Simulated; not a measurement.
# AlBH4O2 at 6 levels of theory: results, times and hardware

AlBH4O2 has 8 atoms, and is taken here as neutral and with spin multiplicity 1. A run at the CCSD(T)/def2-TZVPP level (191 basis functions) took 47 s, on 2 threads of an Arm Neoverse V2. Every run below took under a minute.

Neighbour distances include: Al–O 1.72 to 2.01 Å, B–O 1.20 Å, Al–H 1.59 to 1.60 Å, O–H 0.96 Å. Single points, computed with an electronic-structure code. Settings: def2-TZVPP (191 functions). Hardware for each run: 2 threads of an Arm Neoverse V2.

| Method | Energy (hartree) | Correlation energy (hartree) | HOMO–LUMO gap (eV) | Wall time | Notes |
| --- | --- | --- | --- | --- | --- |
| PBE-D4 | −419.96379 | – | – | 1.7 s |  |
| r²SCAN-D4 | −420.18941 | – | – | 3.6 s |  |
| B3LYP-D4 | −420.35275 | – | – | 2.7 s |  |
| PBE0-D4 | −419.99149 | – | 5.66 | 2.5 s |  |
| ωB97M-V | −420.23378 | – | – | 8.0 s |  |
| CCSD(T) | −419.55145 | −0.70424 | – | 47 s | 8 frozen orbitals |

On like hardware and at like settings, r²SCAN-D4 took about 2.1 times as long as PBE-D4, ωB97M-V about 4.7 times and CCSD(T) about 28 times.

The CCSD(T) run was launched with `dft run in.yaml --threads 2 --pin off --events-out ev --progress --plain --max-ram 4352MiB`.

Each time is the wall time of a single run on a host shared with other jobs, which makes it rough. The program was a development build of December 2026, and later builds may differ in speed. Unless noted, its times include a search for a lower state from other starts. The results hold for the settings shown, and need not be converged.
